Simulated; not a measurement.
# The cost of calculations on Si2NH4ClF2

Si2NH4ClF2 (SMILES N[SiH](Cl)[SiH](F)F) has 10 atoms, and is taken here as neutral and with spin multiplicity 1. A run at the r²SCAN-D4/def2-SVP level (116 basis functions) needed 2.9 s, on 2 threads of an Arm Neoverse V2.

Neighbour distances include: Si–Cl 2.02 Å, Si–Si 2.29 Å, Si–F 1.60 to 1.61 Å, Si–N 1.72 Å. Single points, computed with an electronic-structure code. Each run used 2 threads of an Arm Neoverse V2.

| Method | Basis | Energy (hartree) | HOMO–LUMO gap (eV) | Wall time | Notes |
| --- | --- | --- | --- | --- | --- |
| r²SCAN-D4 | def2-SVP (116 functions) | −1295.49468 | 5.17 | 2.9 s | no search from other starts |
| HF | STO-3G (46 functions) | −1278.04599 | – | 0.24 s |  |

No cost ratio is given, since the runs differ in settings.

The r²SCAN-D4/def2-SVP run was launched with `dft run input.yaml --threads 2 --pin off --max-ram 4350MiB --events-out events.jsonl --progress --plain --runs-dir runs`.

Times are wall-clock times, each measured once on a host shared with other jobs, which makes it rough. The program was a development build of December 2026, and later builds may differ in speed. Unless noted, its times include a search for a lower state from other starts. Results belong to these settings; their convergence is not shown here.
